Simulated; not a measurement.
# What r²SCAN and PBE-QIDH cost for CH2BFO2

CH2BFO2 has 7 atoms, and is taken here with a charge of +1 and with spin multiplicity 2. A run at the PBE-QIDH/def2-mTZVPP level (120 basis functions) needed 43 s, on 2 threads of an Arm Neoverse V1. Every run below took under a minute.

Neighbour distances include: B–F 1.31 Å, C–O 1.43 Å, B–O 1.38 Å, B–C 1.86 Å. Single points with forces, run with an electronic-structure code. Settings: unrestricted. Each one ran with 2 threads of an Arm Neoverse V1.
- r²SCAN+rVV10 (aug-cc-pVDZ, 133 functions): 27 s; energy −313.95868 hartree
- B3LYP (pcseg-2, 178 functions): 14 s; energy −314.25707 hartree
- PBE-QIDH (def2-mTZVPP, 120 functions; 5 frozen orbitals): 43 s; energy −313.80997 hartree

No ratio to r²SCAN+rVV10/aug-cc-pVDZ is drawn for B3LYP/pcseg-2 or PBE-QIDH/def2-mTZVPP, since the runs differ in settings.

The PBE-QIDH/def2-mTZVPP run was launched with `dft run in.yaml --threads 2 --pin off --events-out ev --progress --plain --max-ram 4352MiB`.

Times are wall-clock times, each measured once on a host shared with other jobs, which makes it rough. The times of the program are those of a development build of December 2026. Unless noted, its times include a search for a lower state from other starts. The results hold for the settings shown, and need not be converged.
